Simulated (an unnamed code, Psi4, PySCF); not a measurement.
# WH2O4 at 13 levels of theory: results, times and hardware

WH2O4 has 7 atoms, and is taken here with a charge of +1 and with spin multiplicity 2. A run at the CCSD(T)/def2-SVP level (98 basis functions) took 7.3 min in the unnamed code, on 1 thread of an Arm Neoverse V1.

Neighbour distances: W–O 1.70 to 1.88 Å, O–H 0.96 Å. Single points, run with the unnamed code. Settings: def2-SVP (98 functions); unrestricted; core potential. Each one ran with 1 thread of an Arm Neoverse V1.

| Method | Energy (hartree) | Correlation energy (hartree) | Wall time | Notes |
| --- | --- | --- | --- | --- |
| PBE | −368.50813 | – | 43 s |  |
| SVWN5 | −366.53453 | – | 23 s |  |
| r²SCAN | −368.64780 | – | 68 s |  |
| HF | −366.51844 | – | 14 s |  |
| B3LYP | −368.76028 | – | 40 s |  |
| PBE0 | −368.40501 | – | 46 s |  |
| ωB97M-V | −368.54087 | – | 6.6 min |  |
| MP2 | −367.56603 | −1.04759 | 14 s | 4 frozen orbitals |
| CCSD(T) | −367.61657 | −1.09813 | 7.3 min | 4 frozen orbitals |

No ratio to PBE is drawn for the higher levels, because of different settings or searches for a lower state. ⟨S²⟩ of the unrestricted determinant reaches 1.09, against 0.75 for a pure spin state. MP2 gives 95 % of the correlation energy of CCSD(T).

The geometry is the same as above. Single points, run with Psi4 1.11. Settings: def2-SVP (98 functions); unrestricted; core potential.

| Method | Energy (hartree) | Correlation energy (hartree) | Hardware | Notes |
| --- | --- | --- | --- | --- |
| revPBE | −368.75201 | – | 1 thread, Intel Xeon 6975P-C (Granite Rapids) | also forces |
| r²SCAN | −368.64795 | – | 1 thread, Intel Xeon 6975P-C (Granite Rapids) | also forces |
| HF | −366.51843 | – | 1 thread, AMD EPYC 7B13 (Zen 3) |  |
| CAM-B3LYP | −368.58082 | – | 1 thread, Intel Xeon 6975P-C (Granite Rapids) | also forces |
| B2PLYP | −368.33122 | – | 1 thread, AMD EPYC 9R45 (Zen 5) | 4 frozen orbitals; density fitting for correlation |
| MP2 | −367.56603 | −1.04759 | 1 thread, AMD EPYC 7B13 (Zen 3) | 4 frozen orbitals |
| MP3 | −367.51350 | −0.99506 | 1 thread, AMD EPYC 9R45 (Zen 5) | 4 frozen orbitals |

⟨S²⟩ of the unrestricted determinant reaches 1.09, against 0.75 for a pure spin state.

Another geometry was used too. Neighbour distances: W–O 1.69 to 1.87 Å, O–H 0.97 Å. Single points, computed with PySCF 2.14.0. Settings: def2-SVP (98 functions); unrestricted; core potential.

| Method | Energy (hartree) | Hardware | Notes |
| --- | --- | --- | --- |
| PBE | −368.50843 | 1 thread, Arm Neoverse V1 |  |
| r²SCAN | −368.64955 | 1 thread, Arm Neoverse V1 |  |
| PBE0 | −368.40763 | 1 thread, Arm Neoverse V1 |  |
| B2PLYP | −368.33334 | 1 thread, Intel Xeon Platinum 8488C (Sapphire Rapids) | 4 frozen orbitals |

The CCSD(T) run was launched with `dft run in.yaml --threads 1 --pin off --max-ram 3480MiB --events-out events.jsonl --progress --plain --runs-dir runs`.

Times are wall-clock times, each measured once on a shared host, where other jobs can slow it. The times of the unnamed code are those of a development build of December 2026. Unless noted, its times include a search for a lower state from other starts. Results belong to these settings; their convergence is not shown here.
